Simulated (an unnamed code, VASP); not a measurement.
# What r²SCAN cost for Li3N2H3

The system is a crystal of composition Li3N2H3. A relaxation of cell and atoms at the r²SCAN+rVV10 level (8 atoms, 8×8×8 k mesh) took 47 min in VASP, with 1 MPI rank on an AMD EPYC (Zen 5).

Starting cell: 8 atoms, space group R-3m, edges of 4.721 Å, angles of 44.3°, 5.84 Å³ per atom. Relaxation of cell and atoms, computed with VASP 6.6.1. Settings: plane waves to 830 eV with PAW (H, Li_sv, N); an 8×8×8 k mesh; no spin polarisation. r²SCAN+rVV10 took 47 min with 1 MPI rank on an AMD EPYC (Zen 5). Result: relaxed volume 5.79 Å³/atom, gap 5.43 eV.

The time of r²SCAN+rVV10 includes a first relaxation with PBE, which took 5.9 min.

Starting cell: 8 atoms, edges of 4.778, 4.646 and 4.717 Å, angles of 45.4°, 44.5° and 45°, 5.95 Å³ per atom. Relaxation of cell and atoms, run with the unnamed code. Settings: plane waves to 420 eV with PAW; a 6×6×6 k mesh; no spin polarisation; PBEsol on 4 threads of an Arm Neoverse V1. Result: relaxed volume 7.96 Å³/atom, gap 2.17 eV.

Each step of the r²SCAN+rVV10 run was launched with `mpirun -np 1 vasp_std > vasp.out`.

Each time is the wall time of a single run on a host shared with other jobs, which makes it rough. Gaps are read on the k mesh, which can miss the band edges. Results belong to these settings; their convergence is not shown here.
